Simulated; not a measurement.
What PBE and CCSDT(Q) cost for BSiP

BSiP has 3 atoms, and is taken here with a charge of +1 and with spin multiplicity 4, which need not be its ground state. A run at the CCSDT(Q)/cc-pVDZ level (50 basis functions) finished in 90 s, on 1 thread of an Arm Neoverse V2. Every run below took under five minutes.

Neighbour distances: B–P 1.76 Å, B–Si 1.94 Å. Single points, computed with an electronic-structure code.

Method    Basis                       Energy (hartree)  Correlation energy (hartree)  Wall time  Hardware                                            Notes
PBE       cc-pVDZ (50 functions)      −654.86791        –                             9.5 s      1 thread, Arm Neoverse V2                           unrestricted
r²SCAN    cc-pVDZ (50 functions)      −655.13680        –                             25 s       1 thread, Arm Neoverse V2                           unrestricted
HF        cc-pVDZ (50 functions)      −653.95395        –                             2.3 s      1 thread, Arm Neoverse V2                           unrestricted
B3LYP     cc-pVDZ (50 functions)      −655.24864        –                             14 s       1 thread, Arm Neoverse V2                           unrestricted
PBE0      cc-pVDZ (50 functions)      −654.92398        –                             11 s       1 thread, Arm Neoverse V2                           unrestricted
ωB97M-V   cc-pVDZ (50 functions)      −655.16938        –                             25 s       1 thread, Arm Neoverse V2                           unrestricted
PBE-QIDH  cc-pVDZ (50 functions)      −654.71666        –                             11 s       1 thread, Arm Neoverse V2                           11 frozen orbitals; unrestricted
MP2       cc-pVDZ (50 functions)      −654.14602        −0.20116                      4.1 s      1 thread, Arm Neoverse V2                           no frozen orbitals; restricted open-shell; density fitting; also forces
RPA@PBE   cc-pVDZ (50 functions)      −654.30516        −0.40785                      13 s       1 thread, Arm Neoverse V2                           11 frozen orbitals; unrestricted
CCSD(T)   cc-pVDZ (50 functions)      −654.18462        −0.23067                      18 s       1 thread, Arm Neoverse V2                           11 frozen orbitals; unrestricted
CCSD(T)   def2-TZVPP (115 functions)  −654.25008        −0.27886                      25 s       1 × NVIDIA H100 + 2 threads, AMD EPYC 7R13 (Zen 3)  11 frozen orbitals; unrestricted
CCSDT(Q)  cc-pVDZ (50 functions)      −654.18737        −0.23342                      90 s       1 thread, Arm Neoverse V2                           11 frozen orbitals; unrestricted

No ratio to PBE/cc-pVDZ is drawn for the higher levels, because of different hardware or settings or searches for a lower state. ⟨S²⟩ of the unrestricted determinant reaches 4.10, against 3.75 for a pure spin state. CCSDT(Q)/cc-pVDZ lies 2.75 millihartree below CCSD(T)/cc-pVDZ. The T1 diagnostic reaches 0.096, so coupled cluster is less dependable here than usual.

The CCSDT(Q)/cc-pVDZ run was launched with:
    dft run in.yaml --threads 1 --pin off --events-out ev --progress --plain --max-ram 2393MiB

Times are wall-clock times, each measured once on a shared host, where other jobs can slow it. Other jobs may have used the GPU too. The times of the program are those of a development build of December 2026. Unless noted, its times include a search for a lower state from other starts. Results belong to these settings; their convergence is not shown here.
